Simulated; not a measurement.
# Fe2Si: results and run times by method

The system is a crystal of composition Fe2Si. A relaxation of cell and atoms at the r²SCAN level (6 atoms, 6×6×4 k mesh) finished in 3.3 min, on 1 thread of an Arm Neoverse V2.

Starting cell: 6 atoms, space group P-3m1, edges of 4.052, 4.052 and 5.085 Å, angles of 90°, 90° and 120°, 12.05 Å³ per atom. Relaxations of cell and atoms, computed with an electronic-structure code. Each run used 1 thread of an Arm Neoverse V2.
- PBE (plane waves to 420 eV with PAW; 12×12×8 mesh; no spin polarisation): 3.3 min; relaxed volume 10.56 Å³/atom, no gap
- r²SCAN (plane waves to 500 eV with PAW; 6×6×4 mesh; spin-polarised; also populations): 3.3 min; relaxed volume 11.23 Å³/atom, no gap, net moment 8.41 μB

No ratio is drawn from the two times, since the runs differ in settings.

The r²SCAN run was launched with `dft run input.yaml --threads 1 --pin off --max-ram 2560MiB --backend cpu --events-out ev --progress --plain --runs-dir out`.

Each time is the wall time of a single run on a host shared with other jobs, which makes it rough. The program was a development build of December 2026, and later builds may differ in speed. With spin, its times can include a search for a lower state. Some runs may not have reached the lowest state. Results belong to these settings; their convergence is not shown here.
